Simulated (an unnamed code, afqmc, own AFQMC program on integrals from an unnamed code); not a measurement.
# Timings for CHB: PBE, CCSDT(Q) and more

CHB has 3 atoms, and is taken here with a charge of +1 and with spin multiplicity 4, which need not be its ground state. A run at the CCSDT(Q)/cc-pVTZ level (74 basis functions) needed 3.4 s in the unnamed code, on one NVIDIA H100 GPU and 2 threads of an AMD EPYC 7R13 (Zen 3).

Neighbour distances: B–C 1.45 Å, B–H 1.18 Å. Single points, computed with the unnamed code.

| Method | Basis | Energy (hartree) | Correlation energy (hartree) | Wall time | Hardware | Notes |
| --- | --- | --- | --- | --- | --- | --- |
| PBE | cc-pVTZ (74 functions) | −62.88436 | – | 0.70 s | 1 thread, AMD EPYC 7R13 (Zen 3) | unrestricted |
| r²SCAN | cc-pVTZ (74 functions) | −62.95194 | – | 1.2 s | 1 thread, AMD EPYC 7R13 (Zen 3) | unrestricted |
| HF | cc-pVTZ (74 functions) | −62.67565 | – | 0.21 s | 1 thread, AMD EPYC 7R13 (Zen 3) | unrestricted |
| B3LYP | cc-pVTZ (74 functions) | −62.98698 | – | 0.62 s | 1 thread, AMD EPYC 7R13 (Zen 3) | unrestricted |
| PBE0 | cc-pVTZ (74 functions) | −62.89943 | – | 0.61 s | 1 thread, AMD EPYC 7R13 (Zen 3) | unrestricted |
| ωB97M-V | cc-pVTZ (74 functions) | −62.95848 | – | 1.9 s | 1 thread, AMD EPYC 7R13 (Zen 3) | unrestricted |
| B2PLYP | cc-pVTZ (74 functions) | −62.92438 | – | 0.82 s | 1 thread, AMD EPYC 7R13 (Zen 3) | 2 frozen orbitals; unrestricted |
| MP2 | 6-31G (20 functions) | −62.70305 | −0.06274 | 0.18 s | 1 thread, Arm Neoverse V1 | 2 frozen orbitals; restricted open-shell; also forces |
| RPA@PBE | cc-pVTZ (74 functions) | −62.94720 | −0.28944 | 0.73 s | 1 thread, AMD EPYC 7R13 (Zen 3) | 2 frozen orbitals; unrestricted |
| CCSD(T) | cc-pVTZ (74 functions) | −62.83336 | −0.15771 | 1.5 s | 1 thread, AMD EPYC 7R13 (Zen 3) | 2 frozen orbitals; unrestricted |
| CCSD(T) | def2-QZVPP (144 functions) | −62.84505 | −0.16526 | 4.7 s | 4 threads, Arm Neoverse V1 | 2 frozen orbitals; unrestricted |
| CCSDT(Q) | cc-pVTZ (74 functions) | −62.83459 | −0.15894 | 3.4 s | 1 × NVIDIA H100 + 2 threads, AMD EPYC 7R13 (Zen 3) | 2 frozen orbitals; unrestricted |
| CCSDTQ | 6-31G (20 functions) | −62.72572 | −0.08456 | 11 s | 1 × NVIDIA H100 + 1 thread, AMD EPYC 7R13 (Zen 3) | 2 frozen orbitals; unrestricted |
| full CI | 6-31G (20 functions) | −62.72569 | – | 8.0 s | 1 × NVIDIA H100 + 1 thread, AMD EPYC 7R13 (Zen 3) | 2 frozen orbitals; restricted open-shell |

No ratio to PBE/cc-pVTZ is drawn for the higher levels, because of different hardware or settings or searches for a lower state. CCSDT(Q)/cc-pVTZ lies 1.23 millihartree below CCSD(T)/cc-pVTZ.

The geometry is the same as above. Single point, computed with afqmc (an in-house AFQMC program). Settings: 6-31G (20 functions); unrestricted; 7 correlated electrons; integrals made beforehand. AFQMC/CISD (phaseless, with the CISD trial state; statistical error 0.06 millihartree) result: energy −62.72541 hartree.

The CCSDT(Q)/cc-pVTZ run was launched with `dft run in.yaml --threads 2 --pin off --events-out ev --progress --plain --max-ram 16896MiB --backend cuda --devices 0, --max-vram 18GiB`.

Each time is the wall time of a single run on a host shared with other jobs, which makes it rough. Other jobs may have used the GPU too. The times of the unnamed code are those of a development build of December 2026. Unless noted, its times include a search for a lower state from other starts. Results belong to these settings; their convergence is not shown here.
